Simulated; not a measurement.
How long does B2PLYP take for C10ClCo2O9Rh?

C10ClCo2O9Rh has 23 atoms, and is taken here as neutral and with spin multiplicity 1. A run at the B2PLYP/def2-SVP level (377 basis functions) took 23 s, on 8 threads of an AMD EPYC 7R43 (Zen 3).

Neighbour distances include: Rh–Co 2.56 to 2.57 Å, Rh–Cl 2.40 Å, Co–Co 2.47 Å, Rh–C 1.88 to 2.06 Å. Single points, run with an electronic-structure code. Settings: core potential.

Method   Basis                      Energy (hartree)  Wall time  Hardware                                         Notes
PBE0-D4  def2-TZVP (756 functions)  −4393.29810       69 s       8 threads, Intel Xeon Platinum 8375C (Ice Lake)
B2PLYP   def2-SVP (377 functions)   −4391.69860       23 s       8 threads, AMD EPYC 7R43 (Zen 3)                 34 frozen orbitals; no search from other starts

No cost ratio is given, since the runs differ in hardware and settings.

Another geometry was used too. Neighbour distances include: Rh–Co 2.48 to 2.49 Å, Rh–Cl 2.38 Å, Co–Co 2.43 Å, Rh–C 1.88 to 2.05 Å. Single point, run with an electronic-structure code. Settings: def2-SVP (377 functions); no search from other starts; core potential. r²SCAN-D4 took 9.3 s on 8 threads of an Intel Xeon Platinum 8375C (Ice Lake). Result: energy −4392.87437 hartree, HOMO–LUMO gap 1.91 eV.

The B2PLYP/def2-SVP run was launched with:
    dft run input.yaml --threads 8 --pin off --max-ram 27840MiB --events-out events.jsonl --progress --plain --runs-dir runs

Each time is the wall time of a single run on a host shared with other jobs, which makes it rough. The program was a development build of December 2026, and later builds may differ in speed. Unless noted, its times include a search for a lower state from other starts. The results hold for the settings shown, and need not be converged.
